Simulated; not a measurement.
What PBE and CCSD(T) cost for C3H5Li

C3H5Li has 9 atoms, and is taken here as neutral and with spin multiplicity 1. A run at the CCSD(T)/def2-TZVPP level (182 basis functions) took 45 s, on 2 threads of an Arm Neoverse V1.

Neighbour distances: C–C 1.30 to 1.31 Å, Li–C 2.43 Å, C–H 1.09 Å, Li–H 1.62 Å. Single points, run with an electronic-structure code. Settings: def2-TZVPP (182 functions). Each run used 2 threads of an Arm Neoverse V1.

Method     Energy (hartree)  Correlation energy (hartree)  HOMO–LUMO gap (eV)  Wall time  Notes
PBE-D4     −124.60696        –                             –                   2.0 s
r²SCAN-D4  −124.70910        –                             –                   4.2 s
B3LYP-D4   −124.81871        –                             –                   2.7 s
PBE0-D4    −124.62217        –                             3.89                2.6 s
ωB97M-V    −124.71838        –                             –                   9.0 s
CCSD(T)    −124.50697        −0.59929                      –                   45 s       3 frozen orbitals

At the same numerical settings on the same kind of machine, r²SCAN-D4 took about 2.1 times as long as PBE-D4, ωB97M-V about 4.5 times and CCSD(T) about 22 times.

The CCSD(T) run was launched with:
    dft run in.yaml --threads 2 --pin off --events-out ev --progress --plain --max-ram 4352MiB

Each time is the wall time of a single run on a host shared with other jobs, which makes it rough. The times of the program are those of a development build of December 2026. Unless noted, its times include a search for a lower state from other starts. Results belong to these settings; their convergence is not shown here.
